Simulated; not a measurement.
# C2H5Ge: results and run times by method

C2H5Ge (SMILES C=[CH][GeH2-]) has 8 atoms, and is taken here with a charge of −1 and with spin multiplicity 1. A run at the CCSD(T)/def2-SVPD level (118 basis functions) took 14 s, on 2 threads of an Arm Neoverse V1.

Neighbour distances: Ge–C 2.01 Å, C–C 1.35 Å, Ge–H 1.61 Å, C–H 1.10 Å. Single points, computed with an electronic-structure code. Each one ran with 2 threads of an Arm Neoverse V1.
- PBE0 (def2-TZVPD, 173 functions; also forces): 4.2 s; energy −2155.86308 hartree, HOMO–LUMO gap 4.19 eV
- MP2 (def2-TZVPPD, 213 functions; 11 frozen orbitals): 4.5 s; energy −2154.59908 hartree, correlation energy −0.60617 hartree
- CCSD(T) (def2-SVPD, 118 functions; 11 frozen orbitals): 14 s; energy −2154.23092 hartree, correlation energy −0.58748 hartree

No ratio to PBE0/def2-TZVPD is drawn for MP2/def2-TZVPPD or CCSD(T)/def2-SVPD, since the runs differ in settings.

Another geometry was used too. Neighbour distances: Ge–C 2.02 Å, C–C 1.32 Å, Ge–H 1.68 to 1.69 Å, C–H 1.08 to 1.10 Å. Single point, computed with an electronic-structure code. Settings: def2-SVPD (118 functions); no search from other starts. r²SCAN-D4 took 2.1 s on 2 threads of an Arm Neoverse V1. Result: energy −2155.82199 hartree.

The CCSD(T)/def2-SVPD run was launched with `dft run input.yaml --threads 2 --pin off --max-ram 4350MiB --events-out events.jsonl --progress --plain --runs-dir runs`.

Each time is the wall time of a single run on a shared host, where other jobs can slow it. The times of the program are those of a development build of December 2026. Unless noted, its times include a search for a lower state from other starts. The results hold for the settings shown, and need not be converged.
